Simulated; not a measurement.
What ωB97X-V and ωB97M-V cost for CH3CuF3OP

CH3CuF3OP has 10 atoms, and is taken here with a charge of +1 and with spin multiplicity 2. A run at the ωB97M-V/cc-pVDZ level (146 basis functions) took 55 s, on 4 threads of an Arm Neoverse V2.

Neighbour distances include: Cu–P 2.09 Å, Cu–O 1.76 Å, P–F 1.55 Å, C–O 1.39 Å. Single points, computed with an electronic-structure code. Each run used 4 threads of an Arm Neoverse V2.

Method   Basis                     Energy (hartree)  Wall time  Notes
ωB97M-V  cc-pVDZ (146 functions)   −2396.15646       55 s       restricted open-shell
ωB97X-V  def2-SVP (134 functions)  −2395.30190       54 s       unrestricted; also forces

No cost ratio is given, since the runs differ in settings.

The ωB97M-V/cc-pVDZ run was launched with:
    dft run in.yaml --threads 4 --pin off --events-out ev --progress --plain --max-ram 11315MiB

Each time is the wall time of a single run on a host shared with other jobs, which makes it rough. The program was a development build of December 2026, and later builds may differ in speed. Unless noted, its times include a search for a lower state from other starts. The results hold for the settings shown, and need not be converged.
